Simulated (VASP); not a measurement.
# The cost of calculations on MgW

The system is a periodic cell of composition MgW. A run at the r²SCAN level (4 atoms, 7×6×7 k mesh) finished in 12 min in VASP, with 1 MPI rank on an AMD EPYC (Zen 5).

Cell: 4 atoms, edges of 4.680, 5.660 and 4.920 Å, angles of 90°, 90.3° and 90°, 32.58 Å³ per atom. Single points with forces, stress and field gradients, run with VASP 6.6.1. Settings: plane waves to 520 eV with PAW (Mg, W_sv); a 7×6×7 k mesh; no spin polarisation.

| Method | Gap (eV) | Pressure (GPa) | Largest force (eV/Å) | Wall time | Hardware |
| --- | --- | --- | --- | --- | --- |
| PBEsol | none | −11.4 | 0.189 | 4.5 min | 1 MPI rank, Intel Xeon (Emerald Rapids) |
| r²SCAN | none | −11.3 | 0.214 | 12 min | 1 MPI rank, AMD EPYC (Zen 5) |

No cost ratio is given, since the runs differ in hardware. The time of r²SCAN includes a first step with PBE, which took 2.0 min.

Each step of the r²SCAN run was launched with `mpirun -np 1 vasp_std > vasp.out`.

Times are wall-clock times, each measured once on a host shared with other jobs, which makes it rough. Results belong to these settings; their convergence is not shown here.
